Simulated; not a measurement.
# The cost of calculations on SnSiNH4Br

SnSiNH4Br (SMILES [SiH3][NH][Sn][Br]) has 8 atoms, and is taken here as neutral and with spin multiplicity 3, which need not be its ground state. A run at the PBE0/def2-TZVPD level (229 basis functions) took 44 s, on 2 threads of an Arm Neoverse V1. Every run below took under a minute.

Neighbour distances include: Sn–Br 2.57 Å, Sn–N 2.06 Å, Si–N 1.74 Å, Si–H 1.50 Å. Single point, computed with an electronic-structure code. Settings: def2-TZVPD (229 functions); unrestricted; core potential. PBE0 took 44 s on 2 threads of an Arm Neoverse V1. Result: energy −3134.64934 hartree.

Another geometry was used too. Neighbour distances include: Sn–Br 2.52 Å, Sn–N 2.08 Å, Si–N 1.74 Å, Si–H 1.46 to 1.47 Å. Single point, run with an electronic-structure code. Settings: def2-SVP (110 functions); unrestricted; no search from other starts; core potential. r²SCAN-D4 took 6.3 s on 2 threads of an Arm Neoverse V1. Result: energy −3134.65177 hartree.

The PBE0/def2-TZVPD run was launched with `dft run input.yaml --threads 2 --pin off --max-ram 4350MiB --events-out events.jsonl --progress --plain --runs-dir runs`.

Times are wall-clock times, each measured once on a shared host, where other jobs can slow it. The program was a development build of December 2026, and later builds may differ in speed. Unless noted, its times include a search for a lower state from other starts. The results hold for the settings shown, and need not be converged.
